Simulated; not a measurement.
# The cost of calculations on GeSe

GeSe has 2 atoms, and is taken here with a charge of +1 and with spin multiplicity 4, which need not be its ground state. A run at the CCSDT(Q)/cc-pVTZ level (86 basis functions) finished in 5.1 min, on 1 thread of an AMD EPYC. Every run below took under ten minutes.

Neighbour distances: Ge–Se 2.29 Å. Single points, computed with an electronic-structure code. Settings: cc-pVTZ (86 functions); unrestricted. Each run used 1 thread of an AMD EPYC.

| Method | Energy (hartree) | Correlation energy (hartree) | Wall time | Notes |
| --- | --- | --- | --- | --- |
| PBE | −4477.55753 | – | 50 s |  |
| r²SCAN | −4478.20510 | – | 1.7 min |  |
| HF | −4474.96326 | – | 32 s |  |
| B3LYP | −4478.30987 | – | 79 s |  |
| PBE0 | −4477.68521 | – | 57 s |  |
| ωB97M-V | −4477.98584 | – | 2.6 min |  |
| B2PLYP | −4477.40743 | – | 97 s | 28 frozen orbitals |
| RPA@PBE | −4475.25093 | −0.32971 | 66 s | 28 frozen orbitals |
| CCSD(T) | −4475.15696 | −0.19748 | 1.9 min | 28 frozen orbitals |
| CCSDT(Q) | −4475.16342 | −0.20394 | 5.1 min | 28 frozen orbitals |

No ratio to PBE is drawn for the higher levels, because of searches for a lower state. Some correlated runs don't start from the lowest Hartree–Fock determinant. CCSDT(Q) lies 6.46 millihartree below CCSD(T).

The CCSDT(Q) run was launched with `dft run in.yaml --threads 1 --pin off --events-out ev --progress --plain --max-ram 2393MiB`.

Times are wall-clock times, each measured once on a host shared with other jobs, which makes it rough. The program was a development build of December 2026, and later builds may differ in speed. Unless noted, its times include a search for a lower state from other starts. Results belong to these settings; their convergence is not shown here.
